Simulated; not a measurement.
# The cost of calculations on C4H6F2SSe

C4H6F2SSe (SMILES FC1(F)CC[Se]CS1) has 14 atoms, and is taken here as neutral and with spin multiplicity 1. A run at the CCSD(T)/def2-SVP level (164 basis functions) finished in 31 s, on 4 threads of an AMD EPYC 9R45 (Zen 5). Every run below took under a minute.

Neighbour distances include: C–Se 1.98 Å, C–S 1.82 to 1.84 Å, C–F 1.36 Å, C–C 1.52 Å. Single points, run with an electronic-structure code. Hardware for each run: 4 threads of an AMD EPYC 9R45 (Zen 5).
- MP2 (def2-TZVPP, 360 functions; 20 frozen orbitals): 6.6 s; energy −3152.97441 hartree, correlation energy −1.61466 hartree
- CCSD(T) (def2-SVP, 164 functions; 20 frozen orbitals): 31 s; energy −3151.87333 hartree, correlation energy −1.37681 hartree

No ratio is drawn from the two times, since the runs differ in settings.

Another geometry was used too. Neighbour distances include: C–Se 1.98 Å, C–S 1.80 to 1.84 Å, C–F 1.35 to 1.36 Å, C–C 1.52 Å. Single point, run with an electronic-structure code. Settings: def2-SVP (164 functions); no search from other starts. r²SCAN-D4 took 1.1 s on 4 threads of an AMD EPYC 9R45 (Zen 5). Result: energy −3154.57386 hartree.

The CCSD(T)/def2-SVP run was launched with `dft run input.yaml --threads 4 --pin off --max-ram 7830MiB --events-out events.jsonl --progress --plain --runs-dir runs`.

Each time is the wall time of a single run on a shared host, where other jobs can slow it. The program was a development build of December 2026, and later builds may differ in speed. Unless noted, its times include a search for a lower state from other starts. The results hold for the settings shown, and need not be converged.
